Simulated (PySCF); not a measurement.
# How long does PBE0 take for C5H12Si?

C5H12Si (SMILES CC(C)[SiH]1CC1) has 18 atoms, and is taken here as neutral and with spin multiplicity 1. An NMR calculation at the PBE0/pcSseg-1 level (169 basis functions) finished in 28 s in PySCF, on 1 thread of an Arm Neoverse V1. Every run below took under a minute.

Neighbour distances: Si–C 1.86 to 1.89 Å, C–C 1.53 to 1.54 Å, Si–H 1.49 Å, C–H 1.10 to 1.11 Å. NMR calculations, computed with PySCF 2.14.0 (with in-house routines). Settings: pcSseg-1 (169 functions); density fitting. Each run used 1 thread of an Arm Neoverse V1.
- KT3: 34 s; mean C shielding 170.9 ppm, mean H shielding 30.29 ppm, HOMO–LUMO gap 5.62 eV
- PBE0 (continuum solvent, water): 28 s; mean C shielding 176.0 ppm, mean H shielding 30.23 ppm, HOMO–LUMO gap 7.61 eV

No cost ratio is given, since the runs differ in settings.

Times are wall-clock times, each measured once on a shared host, where other jobs can slow it. Results belong to these settings; their convergence is not shown here.
